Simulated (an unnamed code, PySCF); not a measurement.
# Timings for C5H6O2: r²SCAN, PBE0 and more

C5H6O2 (SMILES CCC#CC(=O)O) has 13 atoms, and is taken here as neutral and with spin multiplicity 1. An NMR calculation at the PBE0/pcSseg-1 level (149 basis functions) finished in PySCF.

Neighbour distances: C–O 1.20 to 1.34 Å, C–C 1.20 to 1.53 Å, O–H 0.97 Å, C–H 1.09 Å. Single points, computed with the unnamed code. Each run used 2 threads of an Intel Xeon at 2.7 GHz.

| Method | Basis | Energy (hartree) | Wall time | Notes |
| --- | --- | --- | --- | --- |
| r²SCAN-D4 | def2-SVP (128 functions) | −344.09375 | 2.1 s | no search from other starts |
| HF | STO-3G (41 functions) | −338.10977 | 0.29 s |  |

No cost ratio is given, since the runs differ in settings.

Neighbour distances: C–O 1.20 to 1.34 Å, C–C 1.20 to 1.53 Å, O–H 0.97 Å, C–H 1.09 Å. NMR calculation, computed with PySCF 2.14.0 (with in-house routines). Settings: pcSseg-1 (149 functions); density fitting; PBE0. Result: mean C shielding 113.3 ppm, mean H shielding 29.21 ppm, HOMO–LUMO gap 6.83 eV.

The r²SCAN-D4/def2-SVP run was launched with `dft run input.yaml --threads 2 --pin off --max-ram 4350MiB --events-out events.jsonl --progress --plain --runs-dir runs`.

Times are wall-clock times, each measured once on a host shared with other jobs, which makes it rough. The unnamed code was a development build of December 2026, and later builds may differ in speed. Unless noted, its times include a search for a lower state from other starts. Results belong to these settings; their convergence is not shown here.
